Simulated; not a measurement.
# Ag2Cl3 at 9 levels of theory: results, times and hardware

Ag2Cl3 has 5 atoms, and is taken here with a charge of −1 and with spin multiplicity 1. A run at the CCSD(T)/def2-SVPD level (149 basis functions) took 66 s, on 4 threads of an Arm Neoverse V1, building on an earlier run.

Neighbour distances: Ag–Ag 2.72 Å, Ag–Cl 2.65 Å. Single points, computed with an electronic-structure code. Settings: no search from other starts. Each one ran with 4 threads of an Arm Neoverse V1.

| Method | Basis | Energy (hartree) | Correlation energy (hartree) | HOMO–LUMO gap (eV) | Wall time | Notes |
| --- | --- | --- | --- | --- | --- | --- |
| LDA | def2-TZVPD (218 functions) | −1669.91050 | – | 2.43 | 1.6 s | core potential; started from an earlier run |
| PBE-D4 | def2-TZVPD (218 functions) | −1674.34180 | – | 2.50 | 3.2 s | core potential; started from an earlier run; also forces |
| r²SCAN-D4 | def2-TZVPD (218 functions) | −1674.89084 | – | 2.97 | 6.5 s | core potential; started from an earlier run |
| HF | STO-3G (81 functions) | −11656.99485 | – | 9.16 | 2.4 s |  |
| B3LYP-D4 | def2-TZVPD (218 functions) | −1675.04029 | – | 4.03 | 5.5 s | core potential; started from an earlier run |
| HSE06-D4 | def2-TZVPD (218 functions) | −1674.39135 | – | 3.83 | 4.7 s | core potential; started from an earlier run |
| PBE0-D4 | def2-TZVPD (218 functions) | −1674.41695 | – | 4.58 | 4.5 s | core potential; started from an earlier run |
| MP2 | def2-TZVPD (218 functions) | −1672.55253 | −1.53787 | – | 3.9 s | 15 frozen orbitals; core potential; started from an earlier run |
| CCSD(T) | def2-SVPD (149 functions) | −1671.70538 | −1.19261 | – | 66 s | 15 frozen orbitals; core potential; started from an earlier run |

No ratio to PBE-D4/def2-TZVPD is drawn for the higher levels, since the runs differ in settings.

The CCSD(T)/def2-SVPD run was launched with `dft run in.yaml --threads 4 --pin off --events-out ev --progress --plain --max-ram 4787MiB`.

Times are wall-clock times, each measured once on a host shared with other jobs, which makes it rough. The program was a development build of December 2026, and later builds may differ in speed. The results hold for the settings shown, and need not be converged.
